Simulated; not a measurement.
# What MP2 and CCSD(T) cost for C5H12O

C5H12O has 18 atoms, and is taken here with a charge of −1 and with spin multiplicity 2. A run at the CCSD(T)/6-31G level (78 basis functions) needed 65 s, on 1 thread of an Arm Neoverse V2. Every run below took under five minutes.

Neighbour distances: C–O 1.41 Å, C–C 1.51 to 1.52 Å, C–H 1.09 to 1.10 Å. Single points, computed with an electronic-structure code. Settings: 6-31G (78 functions); unrestricted. Each one ran with 1 thread of an Arm Neoverse V2.

| Method | Energy (hartree) | Correlation energy (hartree) | Wall time | Notes |
| --- | --- | --- | --- | --- |
| MP2 | −271.43656 | −0.59643 | 9.3 s | 6 frozen orbitals |
| CCSD | −271.50297 | −0.66284 | 47 s | 6 frozen orbitals |
| CCSD(T) | −271.51973 | −0.67961 | 65 s | 6 frozen orbitals |

No ratio to MP2 is drawn for CCSD or CCSD(T), because of searches for a lower state. MP2 gives 88 % of the correlation energy of CCSD(T).

The CCSD(T) run was launched with `dft run run.yaml --threads 1 --pin off --max-ram 3480MiB --events-out events.jsonl --progress --plain --runs-dir runs`.

Each time is the wall time of a single run on a shared host, where other jobs can slow it. The times of the program are those of a development build of December 2026. Unless noted, its times include a search for a lower state from other starts. Results belong to these settings; their convergence is not shown here.
